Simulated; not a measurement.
# Si15C15F at 3 levels of theory: results, times and hardware

The system is a supercell of composition Si15C15F with a charge of −1 per cell. A run at the HSE06 level (31 atoms, 1×1×1 shifted k mesh) needed 9.1 s, on one NVIDIA H100 GPU and 2 threads of an AMD EPYC 7R13 (Zen 3), building on an earlier run. Every run below took under a minute.

Cell: 31 atoms, edges of 7.586 Å, angles of 109.5°, 10.84 Å³ per atom. Single points with forces, run with an electronic-structure code. Settings: a 1×1×1 shifted k mesh; no spin polarisation. Hardware for each run: one NVIDIA H100 GPU and 2 threads of an AMD EPYC 7R13 (Zen 3).

| Method | Basis | Gap (eV) | Largest force (eV/Å) | Wall time | Notes |
| --- | --- | --- | --- | --- | --- |
| PBE | PAW (an earlier set), 550 eV | 0.49 | 0.010 | 13 s |  |
| r²SCAN | PAW (an earlier set), 500 eV | 0.78 | 0.193 | 16 s |  |
| HSE06 | PAW (an earlier set), 420 eV | 1.42 | 0.232 | 9.1 s | started from an earlier run; also populations and analysis of states |

No ratio to PBE is drawn for r²SCAN or HSE06, since the runs differ in settings.

Times are wall-clock times, each measured once on a host shared with other jobs, which makes it rough. Other jobs may have used the GPU too. The program was a development build of December 2026, and later builds may differ in speed. Gaps lie between the cell's highest filled and lowest empty level on the k mesh. The 1×1×1 mesh is coarse, and a denser one would cost more. Results belong to these settings; their convergence is not shown here.
